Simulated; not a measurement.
# C4H3FN2O2: results and run times by method

C4H3FN2O2 (SMILES O=C(O)c1nc[nH]c1F) has 12 atoms, and is taken here as neutral and with spin multiplicity 1. A run at the CCSD(T)/def2-SVP level (141 basis functions) finished in 47 s, on 4 threads of an Arm Neoverse V1.

Neighbour distances include: C–F 1.32 Å, C–O 1.22 to 1.37 Å, C–N 1.31 to 1.39 Å, C–C 1.39 to 1.48 Å. Single points, computed with an electronic-structure code. Hardware for each run: 4 threads of an Arm Neoverse V1.
- MP2 (def2-TZVPP, 321 functions; 9 frozen orbitals): 9.9 s; energy −513.20776 hartree, correlation energy −1.72730 hartree
- CCSD(T) (def2-SVP, 141 functions; 9 frozen orbitals): 47 s; energy −512.33129 hartree, correlation energy −1.45416 hartree

No ratio is drawn from the two times, since the runs differ in settings.

Another geometry was used too. Neighbour distances include: C–F 1.32 Å, C–O 1.20 to 1.35 Å, C–N 1.29 to 1.37 Å, C–C 1.38 to 1.47 Å. Single point, run with an electronic-structure code. Settings: def2-SVP (141 functions); no search from other starts. r²SCAN-D4 took 1.9 s on 4 threads of an Arm Neoverse V1. Result: energy −513.39106 hartree.

The CCSD(T)/def2-SVP run was launched with `dft run input.yaml --threads 4 --pin off --max-ram 7830MiB --events-out events.jsonl --progress --plain --runs-dir runs`.

Times are wall-clock times, each measured once on a shared host, where other jobs can slow it. The times of the program are those of a development build of December 2026. Unless noted, its times include a search for a lower state from other starts. The results hold for the settings shown, and need not be converged.
